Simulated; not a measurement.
# C6H3BrF2: results and run times by method

C6H3BrF2 (SMILES C#CC=C=CC(F)(F)Br) has 12 atoms, and is taken here as neutral and with spin multiplicity 1. A run at the r²SCAN-D4/def2-SVP level (159 basis functions) finished in 2.3 s, on 4 threads of an Arm Neoverse V2.

Neighbour distances: C–Br 2.01 Å, C–F 1.34 Å, C–C 1.20 to 1.49 Å, C–H 1.05 to 1.08 Å. Single points, run with an electronic-structure code. Each run used 4 threads of an Arm Neoverse V2.

| Method | Basis | Energy (hartree) | Wall time | Notes |
| --- | --- | --- | --- | --- |
| r²SCAN-D4 | def2-SVP (159 functions) | −3003.28215 | 2.3 s | no search from other starts |
| HF | STO-3G (61 functions) | −2966.73218 | 0.30 s |  |

No ratio is drawn from the two times, since the runs differ in settings.

The r²SCAN-D4/def2-SVP run was launched with `dft run input.yaml --threads 4 --pin off --max-ram 7830MiB --events-out events.jsonl --progress --plain --runs-dir runs`.

Each time is the wall time of a single run on a host shared with other jobs, which makes it rough. The times of the program are those of a development build of December 2026. Unless noted, its times include a search for a lower state from other starts. The results hold for the settings shown, and need not be converged.
